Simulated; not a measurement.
# How long does r²SCAN take for C2H3F2O?

C2H3F2O (SMILES O[CH+]C(F)F) has 8 atoms, and is taken here with a charge of +1 and with spin multiplicity 1. A run at the r²SCAN-D4/def2-SVP level (85 basis functions) finished in 4.2 s, on 1 thread of an AMD EPYC (Zen 3). Every run below took under ten seconds.

Neighbour distances include: C–F 1.33 to 1.34 Å, C–O 1.23 Å, C–C 1.51 Å, O–H 1.00 Å. Single points, run with an electronic-structure code. Each one ran with 1 thread of an AMD EPYC (Zen 3).

| Method | Basis | Energy (hartree) | Wall time | Notes |
| --- | --- | --- | --- | --- |
| r²SCAN-D4 | def2-SVP (85 functions) | −352.13483 | 4.2 s | no search from other starts |
| HF | STO-3G (28 functions) | −346.19004 | 0.81 s |  |

No ratio is drawn from the two times, since the runs differ in settings.

The r²SCAN-D4/def2-SVP run was launched with `dft run input.yaml --threads 1 --pin off --max-ram 2610MiB --events-out events.jsonl --progress --plain --runs-dir runs`.

Times are wall-clock times, each measured once on a host shared with other jobs, which makes it rough. The program was a development build of December 2026, and later builds may differ in speed. Unless noted, its times include a search for a lower state from other starts. Results belong to these settings; their convergence is not shown here.
